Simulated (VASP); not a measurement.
# The cost of calculations on Na6InSn2

The system is a crystal of composition Na6InSn2. A run at the HSE06 level (9 atoms, 2×2×1 k mesh) took 4.1 min in VASP, with 1 MPI rank on an AMD EPYC (Zen 5).

Cell: 9 atoms, space group C2/m, edges of 5.560, 5.825 and 9.464 Å, angles of 82.9°, 90° and 118.5°, 29.63 Å³ per atom. Single points with forces and stress, computed with VASP 6.6.1. Settings: no spin polarisation.

| Method | Basis | k mesh | Gap (eV) | Pressure (GPa) | Largest force (eV/Å) | Wall time | Hardware | Notes |
| --- | --- | --- | --- | --- | --- | --- | --- | --- |
| PBE | PAW (In_d, Na_pv, Sn_d), 520 eV | 4×4×2 | none | 1.7 | 1.496 | 1.8 min | 1 MPI rank, Intel Xeon 6975P-C (Granite Rapids) |  |
| HSE06 | PAW (In_d, Na_pv, Sn_d), 400 eV | 2×2×1 | none | 1.3 | 0.986 | 4.1 min | 1 MPI rank, AMD EPYC (Zen 5) | PRECFOCK = Fast |

No ratio is drawn from the two times, since the runs differ in hardware and settings. The forces show that the atoms are well away from equilibrium. The time of HSE06 includes a first step with PBE, which took 26 s.

Each step of the HSE06 run was launched with `mpirun -np 1 vasp_std > vasp.out`.

Times are wall-clock times, each measured once on a host shared with other jobs, which makes it rough. The 2×2×1 mesh is coarse, and a denser one would cost more. The results hold for the settings shown, and need not be converged.
